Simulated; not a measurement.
How long does CCSD(T) take for Li4Si?

Li4Si has 5 atoms, and is taken here as neutral and with spin multiplicity 1. A run at the CCSD(T)/def2-TZVPD level (111 basis functions) needed 3.7 s, on 4 threads of an Arm Neoverse V1, building on an earlier run.

Neighbour distances: Li–Si 2.36 to 2.43 Å, Li–Li 3.13 to 3.14 Å. Single points, run with an electronic-structure code. Each run used 4 threads of an Arm Neoverse V1.

Method     Basis                       Energy (hartree)  Correlation energy (hartree)  HOMO–LUMO gap (eV)  Wall time  Notes
LDA        def2-TZVP (93 functions)    −317.87525        –                             1.12                0.45 s     no search from other starts; started from an earlier run
PBE-D4     def2-TZVP (93 functions)    −319.33394        –                             1.14                0.65 s     no search from other starts; started from an earlier run
B97M-V     def2-TZVP (93 functions)    −319.58892        –                             1.23                2.7 s      no search from other starts; started from an earlier run
r²SCAN-D4  def2-TZVP (93 functions)    −319.51795        –                             1.38                1.4 s      no search from other starts; started from an earlier run
HF         STO-3G (29 functions)       −315.00003        –                             6.21                0.10 s     no search from other starts
PBE0-D4    def2-TZVP (93 functions)    −319.37038        –                             2.27                0.95 s     started from an earlier run
ωB97M-V    def2-TZVP (93 functions)    −319.50241        –                             4.88                3.0 s      no search from other starts; started from an earlier run
PBE-QIDH   def2-TZVP (93 functions)    −319.28730        –                             –                   1.1 s      5 frozen orbitals; no search from other starts; started from an earlier run
MP2        def2-TZVP (93 functions)    −318.99503        −0.29900                      –                   0.35 s     5 frozen orbitals; no search from other starts; started from an earlier run
RPA@PBE    def2-TZVP (93 functions)    −319.24573        −0.57062                      –                   1.1 s      5 frozen orbitals; no search from other starts; started from an earlier run
CCSD(T)    def2-TZVPD (111 functions)  −319.04408        −0.34695                      –                   3.7 s      5 frozen orbitals; no search from other starts; started from an earlier run

No ratio to PBE-D4/def2-TZVP is drawn for the higher levels, because of different settings or a start from an earlier run.

The CCSD(T)/def2-TZVPD run was launched with:
    dft run in.yaml --threads 4 --pin off --events-out ev --progress --plain --max-ram 3916MiB

Each time is the wall time of a single run on a shared host, where other jobs can slow it. The times of the program are those of a development build of December 2026. Unless noted, its times include a search for a lower state from other starts. The results hold for the settings shown, and need not be converged.
